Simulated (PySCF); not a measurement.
# The cost of calculations on LiBrCl

LiBrCl has 3 atoms, and is taken here with a charge of +1 and with spin multiplicity 1. A run at the PBE0-D3(BJ)/aug-cc-pVTZ level (155 basis functions) took 3.0 s in PySCF, on 1 thread of an Arm Neoverse V1. Every run below took under ten seconds.

Neighbour distances: Br–Cl 2.19 Å, Li–Br 2.77 Å, Li–Cl 2.39 Å. Single points, run with PySCF 2.14.0 (with in-house routines). Settings: density fitting. Hardware for each run: 1 thread of an Arm Neoverse V1.

| Method | Basis | Energy (hartree) | HOMO–LUMO gap (eV) | Wall time |
| --- | --- | --- | --- | --- |
| BP86-D3(BJ) | def2-TZVP (99 functions) | −3041.97476 | 2.37 | 3.2 s |
| TPSS-D3(BJ) | def2-TZVP (99 functions) | −3041.59414 | 2.58 | 4.5 s |
| HF | def2-TZVP (99 functions) | −3039.15916 | 11.79 | 0.54 s |
| CAM-B3LYP-D3(BJ) | def2-TZVP (99 functions) | −3041.78052 | 7.25 | 1.8 s |
| LC-ωPBE | def2-TZVP (99 functions) | −3041.15391 | 9.92 | 3.4 s |
| PBE0-D3(BJ) | def2-TZVP (99 functions) | −3041.18867 | 4.73 | 1.5 s |
| PBE0-D3(BJ) | aug-cc-pVTZ (155 functions) | −3041.24516 | 4.73 | 3.0 s |

At the same numerical settings on the same kind of machine, LC-ωPBE/def2-TZVP took about 1.1 times as long as BP86-D3(BJ)/def2-TZVP. No ratio to BP86-D3(BJ)/def2-TZVP is drawn for the other higher levels, because of different settings or a very short run.

Times are wall-clock times, each measured once on a shared host, where other jobs can slow it. Results belong to these settings; their convergence is not shown here.
